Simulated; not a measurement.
# C4H9NO2S at 3 levels of theory: results, times and hardware

C4H9NO2S (SMILES COC(OC)C(N)=S) has 17 atoms, and is taken here as neutral and with spin multiplicity 1. A run at the CCSD(T)/def2-SVP level (161 basis functions) took 36 s, on 4 threads of an Intel Xeon Platinum 8488C (Sapphire Rapids). Every run below took under a minute.

Neighbour distances include: C–S 1.66 Å, C–O 1.40 to 1.42 Å, C–N 1.34 Å, C–C 1.55 Å. Single points, computed with an electronic-structure code. Hardware for each run: 4 threads of an Intel Xeon Platinum 8488C (Sapphire Rapids).
- MP2 (def2-TZVPP, 385 functions; 12 frozen orbitals): 13 s; energy −760.07238 hartree, correlation energy −1.53117 hartree
- CCSD(T) (def2-SVP, 161 functions; 12 frozen orbitals): 36 s; energy −759.31574 hartree, correlation energy −1.32881 hartree

No ratio is drawn from the two times, since the runs differ in settings.

Another geometry was used too. Neighbour distances include: C–S 1.63 Å, C–O 1.40 to 1.42 Å, C–N 1.34 Å, C–C 1.52 Å. Single point, run with an electronic-structure code. Settings: def2-SVP (161 functions); no search from other starts. r²SCAN-D4 took 1.6 s on 4 threads of an Intel Xeon Platinum 8488C (Sapphire Rapids). Result: energy −760.59579 hartree.

The CCSD(T)/def2-SVP run was launched with `dft run input.yaml --threads 4 --pin off --max-ram 7830MiB --events-out events.jsonl --progress --plain --runs-dir runs`.

Each time is the wall time of a single run on a shared host, where other jobs can slow it. The program was a development build of December 2026, and later builds may differ in speed. Unless noted, its times include a search for a lower state from other starts. Results belong to these settings; their convergence is not shown here.
